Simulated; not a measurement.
La35AsO54 at 3 levels of theory: results, times and hardware

The system is a supercell of composition La35AsO54 with a charge of −1 per cell. A run at the HSE06 level (90 atoms, 1×1×1 k mesh) took 17 min, on 8 threads of an Arm Neoverse V2, building on an earlier run.

Cell: 90 atoms, edges of 11.822, 11.822 and 12.376 Å, angles of 90°, 90° and 120°, 16.64 Å³ per atom. Single points with forces, computed with an electronic-structure code. Settings: spin-polarised; total moment held. Each one ran with 8 threads of an Arm Neoverse V2.

Method  Basis                         k mesh         Gap (eV)  Largest force (eV/Å)  Net moment (μB)  Wall time  Notes
PBE     PAW (an earlier set), 420 eV  2×2×2 shifted  0.88      0.033                 1.00             5.9 min    started from an earlier run; also populations, field gradients and analysis of states
r²SCAN  PAW (an earlier set), 500 eV  1×1×1          1.39      0.506                 1.00             96 s
HSE06   PAW (an earlier set), 420 eV  1×1×1          2.15      0.735                 1.00             17 min     started from an earlier run; also populations, field gradients and analysis of states

No ratio to PBE is drawn for r²SCAN or HSE06, since the runs differ in settings.

The HSE06 run was launched with:
    dft run input.yaml --threads 8 --pin off --max-ram 19783MiB --backend cpu --events-out ev --progress --plain --runs-dir out

Times are wall-clock times, each measured once on a host shared with other jobs, which makes it rough. The program was a development build of December 2026, and later builds may differ in speed. With spin, its times can include a search for a lower state. Gaps lie between the cell's highest filled and lowest empty level on the k mesh. Results belong to these settings; their convergence is not shown here.
